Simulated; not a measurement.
# Timings for NaAl5O2: PBE and r²SCAN

The system is a crystal of composition NaAl5O2. A run at the r²SCAN level (8 atoms, 12×12×2 k mesh) needed 11 s, on 1 thread of an Intel Xeon 6975P-C (Granite Rapids).

Cell: 8 atoms, space group P-6m2, edges of 2.902, 2.902 and 14.535 Å, angles of 90°, 90° and 120°, 13.25 Å³ per atom. Single points with forces and stress, run with an electronic-structure code. Settings: a 12×12×2 k mesh; no spin polarisation. Each run used 1 thread of an Intel Xeon 6975P-C (Granite Rapids).

| Method | Basis | Gap (eV) | Pressure (GPa) | Largest force (eV/Å) | Wall time |
| --- | --- | --- | --- | --- | --- |
| PBE | PAW, 420 eV | none | 0.0 | 0.014 | 4.8 s |
| r²SCAN | PAW, 500 eV | none | −3.9 | 0.259 | 11 s |

No ratio is drawn from the two times, since the runs differ in settings.

The r²SCAN run was launched with `dft run input.yaml --threads 1 --pin off --max-ram 2560MiB --backend cpu --events-out ev --progress --plain --runs-dir out`.

Each time is the wall time of a single run on a shared host, where other jobs can slow it. The times of the program are those of a development build of December 2026. Results belong to these settings; their convergence is not shown here.
